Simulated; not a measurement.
# ZnNH2: results and run times by method

ZnNH2 has 4 atoms, and is taken here with a charge of +1 and with spin multiplicity 1. A run at the CCSD(T)/def2-SVPD level (70 basis functions) took 11 s, on 1 thread of an Arm Neoverse V2. Every run below took under a minute.

Neighbour distances: Zn–N 1.89 Å, N–H 1.02 Å. Single points, run with an electronic-structure code. Settings: def2-SVPD (70 functions). Each one ran with 1 thread of an Arm Neoverse V2.

| Method | Energy (hartree) | Correlation energy (hartree) | HOMO–LUMO gap (eV) | Wall time | Notes |
| --- | --- | --- | --- | --- | --- |
| PBE | −1834.39796 | – | 1.40 | 3.6 s |  |
| SVWN5 | −1831.37915 | – | 1.33 | 2.3 s |  |
| r²SCAN | −1834.68624 | – | 1.77 | 7.5 s |  |
| HF | −1832.83766 | – | 8.97 | 1.3 s |  |
| B3LYP | −1834.78483 | – | 2.91 | 3.9 s |  |
| CAM-B3LYP | −1834.81290 | – | 5.58 | 4.8 s |  |
| PBE0 | −1834.42322 | – | 3.38 | 4.2 s |  |
| MP2 | −1833.38455 | −0.54689 | – | 1.6 s | 6 frozen orbitals |
| CCSD(T) | −1833.38594 | −0.54828 | – | 11 s | 6 frozen orbitals |

With matching settings and hardware, PBE0 took about 0.56 times as long as r²SCAN. A ratio under one can come from fewer iterations or a quieter host. No ratio to r²SCAN is drawn for MP2 or CCSD(T), since the runs differ in settings. MP2 gives 100 % of the correlation energy of CCSD(T).

The CCSD(T) run was launched with `dft run run.yaml --threads 1 --pin off --max-ram 2610MiB --events-out events.jsonl --progress --plain --runs-dir runs`.

Each time is the wall time of a single run on a host shared with other jobs, which makes it rough. The times of the program are those of a development build of December 2026. Unless noted, its times include a search for a lower state from other starts. The results hold for the settings shown, and need not be converged.
